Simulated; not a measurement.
# Timings for Si3H6S: revPBE and B97M-V

Si3H6S has 10 atoms, and is taken here with a charge of +1 and with spin multiplicity 2. A run at the B97M-V/6-31G level (64 basis functions) needed 3.4 min, on 2 threads of an Arm Neoverse V1. Every run below took under five minutes.

Neighbour distances: Si–S 2.14 to 2.17 Å, Si–Si 2.25 to 2.33 Å, Si–H 1.48 to 1.49 Å. Single point with forces, run with an electronic-structure code. Settings: 6-31G (64 functions); unrestricted. B97M-V took 3.4 min on 2 threads of an Arm Neoverse V1. Result: energy −1269.46112 hartree.

Another geometry was used too. Neighbour distances: Si–S 2.25 to 2.28 Å, Si–Si 2.36 to 2.44 Å, Si–H 1.56 Å. The geometry need not be a minimum. Single point, run with an electronic-structure code. Settings: aug-cc-pVDZ (162 functions); unrestricted. revPBE-D3(BJ)-ATM took 30 s on 2 threads of an Arm Neoverse V1. Result: energy −1269.74893 hartree.

The B97M-V/6-31G run was launched with `dft run in.yaml --threads 2 --pin off --events-out ev --progress --plain --max-ram 4352MiB`.

Each time is the wall time of a single run on a host shared with other jobs, which makes it rough. The times of the program are those of a development build of December 2026. Unless noted, its times include a search for a lower state from other starts. The results hold for the settings shown, and need not be converged.
